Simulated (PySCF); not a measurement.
# C6H12GeO at 2 levels of theory: results, times and hardware

C6H12GeO (SMILES CO[CH2][GeH]1[CH2]C=C[CH2]1) has 20 atoms, and is taken here as neutral and with spin multiplicity 1. An NMR calculation at the PBE0/pcSseg-1 level (220 basis functions) took 48 s in PySCF, on 1 thread of an Arm Neoverse V1. Every run below took under five minutes.

Neighbour distances include: Ge–C 1.97 Å, C–O 1.39 to 1.40 Å, C–C 1.34 to 1.50 Å, Ge–H 1.54 Å. NMR calculations, run with PySCF 2.14.0 (with in-house routines). Settings: pcSseg-1 (220 functions); density fitting. Each run used 1 thread of an Arm Neoverse V1.

| Method | Mean C shielding (ppm) | Mean H shielding (ppm) | HOMO–LUMO gap (eV) | Wall time | Notes |
| --- | --- | --- | --- | --- | --- |
| PBE0 | 111.3 | 27.89 | 7.59 | 48 s | continuum solvent, dimethylsulfoxide |
| ωB97X-D | 111.8 | 28.17 | 11.25 | 63 s |  |

No cost ratio is given, since the runs differ in settings.

Times are wall-clock times, each measured once on a shared host, where other jobs can slow it. Results belong to these settings; their convergence is not shown here.
